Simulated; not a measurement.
# Timings for CHOSi2: PBE, CCSD(T) and more

CHOSi2 has 5 atoms, and is taken here as neutral and with spin multiplicity 2. A run at the CCSD(T)/def2-TZVPP level (160 basis functions) needed 29 s, on 2 threads of an Intel Xeon 6975P-C (Granite Rapids). Every run below took under a minute.

Neighbour distances include: Si–Si 2.53 Å, Si–O 2.12 Å, Si–C 1.76 to 2.07 Å, C–O 1.21 Å. Single points, run with an electronic-structure code. Settings: def2-TZVPP (160 functions); unrestricted. Hardware for each run: 2 threads of an Intel Xeon 6975P-C (Granite Rapids).
- PBE-D4: 1.8 s; energy −692.46403 hartree
- r²SCAN-D4: 3.8 s; energy −692.75713 hartree
- B3LYP-D4: 2.3 s; energy −692.91083 hartree
- PBE0-D4: 2.5 s; energy −692.49959 hartree
- ωB97M-V: 7.5 s; energy −692.79847 hartree
- CCSD(T) (12 frozen orbitals): 29 s; energy −691.75315 hartree, correlation energy −0.64447 hartree

No ratio to PBE-D4 is drawn for the higher levels, because of different settings or searches for a lower state.

The CCSD(T) run was launched with `dft run in.yaml --threads 2 --pin off --events-out ev --progress --plain --max-ram 4352MiB`.

Times are wall-clock times, each measured once on a shared host, where other jobs can slow it. The program was a development build of December 2026, and later builds may differ in speed. Unless noted, its times include a search for a lower state from other starts. Results belong to these settings; their convergence is not shown here.
